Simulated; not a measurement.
# Timings for InGeSiF2: MP2 and CCSD(T)

InGeSiF2 (SMILES F[Si]1=[Ge][In]1[F]) has 5 atoms, and is taken here as neutral and with spin multiplicity 2. A run at the CCSD(T)/def2-SVP level (104 basis functions) took 42 s, on 2 threads of an Intel Xeon 6975P-C (Granite Rapids). Every run below took under a minute.

Neighbour distances include: In–Ge 2.58 Å, In–Si 2.73 Å, In–F 1.95 Å, Ge–Si 2.29 Å. Single points, computed with an electronic-structure code. Settings: unrestricted; core potential. Hardware for each run: 2 threads of an Intel Xeon 6975P-C (Granite Rapids).

| Method | Basis | Energy (hartree) | Correlation energy (hartree) | Wall time | Notes |
| --- | --- | --- | --- | --- | --- |
| MP2 | def2-TZVPP (202 functions) | −2753.64810 | −1.11025 | 35 s | 20 frozen orbitals |
| CCSD(T) | def2-SVP (104 functions) | −2752.68182 | −0.78276 | 42 s | 20 frozen orbitals |

No cost ratio is given, since the runs differ in settings. ⟨S²⟩ of the unrestricted determinant reaches 0.96, against 0.75 for a pure spin state.

The CCSD(T)/def2-SVP run was launched with `dft run input.yaml --threads 2 --pin off --max-ram 4350MiB --events-out events.jsonl --progress --plain --runs-dir runs`.

Times are wall-clock times, each measured once on a shared host, where other jobs can slow it. The times of the program are those of a development build of December 2026. Unless noted, its times include a search for a lower state from other starts. Results belong to these settings; their convergence is not shown here.
